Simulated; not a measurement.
CH8O2Si2: results and run times by method

CH8O2Si2 (SMILES O[SiH2]OC[SiH3]) has 13 atoms, and is taken here as neutral and with spin multiplicity 1. A run at the CCSD(T)/def2-TZVPP level (289 basis functions) needed 4.2 min, on 4 threads of an Arm Neoverse V1. Every run below took under five minutes.

Neighbour distances include: Si–O 1.63 to 1.64 Å, Si–C 1.89 Å, C–O 1.42 Å, Si–H 1.48 to 1.49 Å. Single points, run with an electronic-structure code. Hardware for each run: 4 threads of an Arm Neoverse V1.

Method     Basis                       Energy (hartree)  Correlation energy (hartree)  HOMO–LUMO gap (eV)  Dipole (D)  Wall time  Notes
PBE-D4     def2-TZVPP (289 functions)  −772.00171        –                             5.82                1.96        3.1 s      also forces
r²SCAN-D4  def2-TZVPP (289 functions)  −772.37094        –                             6.57                2.01        6.0 s      also forces
PBE0-D4    def2-TZVPP (289 functions)  −772.06992        –                             8.07                –           3.7 s
ωB97M-V    def2-TZVPP (289 functions)  −772.40332        –                             11.96               2.05        14 s       also forces
ωB97X-V    def2-TZVPP (289 functions)  −772.37072        –                             12.41               –           10 s
B2PLYP     def2-TZVPP (289 functions)  −772.14577        –                             –                   –           7.0 s      13 frozen orbitals
MP2        def2-QZVPP (551 functions)  −771.30008        −0.96935                      –                   –           30 s       13 frozen orbitals
CCSD(T)    def2-TZVPP (289 functions)  −771.28702        −0.98450                      –                   –           4.2 min    13 frozen orbitals

On like hardware and at like settings, r²SCAN-D4/def2-TZVPP took about 1.9 times as long as PBE-D4/def2-TZVPP, and ωB97M-V/def2-TZVPP about 4.5 times. No ratio to PBE-D4/def2-TZVPP is drawn for the other higher levels, since the runs differ in settings.

The CCSD(T)/def2-TZVPP run was launched with:
    dft run in.yaml --threads 4 --pin off --events-out ev --progress --plain --max-ram 10444MiB

Times are wall-clock times, each measured once on a shared host, where other jobs can slow it. The program was a development build of December 2026, and later builds may differ in speed. Unless noted, its times include a search for a lower state from other starts. The results hold for the settings shown, and need not be converged.
